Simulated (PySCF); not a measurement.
# The cost of calculations on C6H9N

C6H9N (SMILES CCc1cc[nH]c1) has 16 atoms, and is taken here as neutral and with spin multiplicity 1. An NMR calculation at the PBE0/pcSseg-1 level (164 basis functions) needed 15 s in PySCF, on 1 thread of an AMD EPYC 7B13 (Zen 3). Every run below took under a minute.

Neighbour distances: C–N 1.36 Å, C–C 1.37 to 1.53 Å, N–H 1.01 Å, C–H 1.07 to 1.09 Å. NMR calculations, run with PySCF 2.14.0 (with in-house routines). Settings: pcSseg-1 (164 functions); density fitting. Each one ran with 1 thread of an AMD EPYC 7B13 (Zen 3).
- OPBE: 31 s; mean C shielding 104.4 ppm, mean H shielding 27.73 ppm, HOMO–LUMO gap 5.29 eV
- PBE0: 15 s; mean C shielding 98.4 ppm, mean H shielding 27.75 ppm, HOMO–LUMO gap 7.19 eV

With matching settings and hardware, PBE0 took about 0.49 times as long as OPBE. A ratio under one can come from fewer iterations or a quieter host.

Times are wall-clock times, each measured once on a shared host, where other jobs can slow it. The results hold for the settings shown, and need not be converged.
